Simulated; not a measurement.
# HfW2 at 4 levels of theory: results, times and hardware

The system is a crystal of composition HfW2. A run at the HSE06 level (3 atoms, 5×5×5 k mesh) needed 84 s, on 2 threads of an Intel Xeon Platinum 8175M (Skylake). Every run below took under five minutes.

Starting cell: 3 atoms, space group Fmmm, edges of 7.298, 7.088 and 2.873 Å, angles of 82.6°, 74.4° and 23°, 17.67 Å³ per atom. Relaxations of cell and atoms, run with an electronic-structure code. Settings: a 10×10×10 k mesh; no spin polarisation. Hardware for each run: 2 threads of an Arm Neoverse V2.

| Method | Basis | Relaxed volume (Å³/atom) | Gap (eV) | Wall time | Notes |
| --- | --- | --- | --- | --- | --- |
| PBEsol | PAW, 420 eV | 17.06 | none | 53 s |  |
| RPBE | PAW, 420 eV | 17.96 | none | 48 s |  |
| r²SCAN | PAW, 500 eV | 17.41 | none | 98 s | also fields on a grid |

No ratio to PBEsol is drawn for r²SCAN, since the runs differ in settings.

Another cell: 3 atoms, space group Fmmm, edges of 6.993, 6.792 and 2.753 Å, angles of 82.6°, 74.4° and 23°, 15.55 Å³ per atom. Single point with forces, stress, Bader charges, populations and fields on a grid, computed with an electronic-structure code. Settings: plane waves to 420 eV with PAW; a 5×5×5 k mesh; no spin polarisation. HSE06 took 84 s on 2 threads of an Intel Xeon Platinum 8175M (Skylake). Result: no gap, pressure 32.5 GPa, largest force 0.223 eV/Å.

The HSE06 run was launched with `dft run input.yaml --threads 2 --pin off --max-ram 5632MiB --backend cpu --events-out ev --progress --plain --runs-dir out`.

Each time is the wall time of a single run on a host shared with other jobs, which makes it rough. The program was a development build of December 2026, and later builds may differ in speed. The 5×5×5 mesh is coarse, and a denser one would cost more. The results hold for the settings shown, and need not be converged.
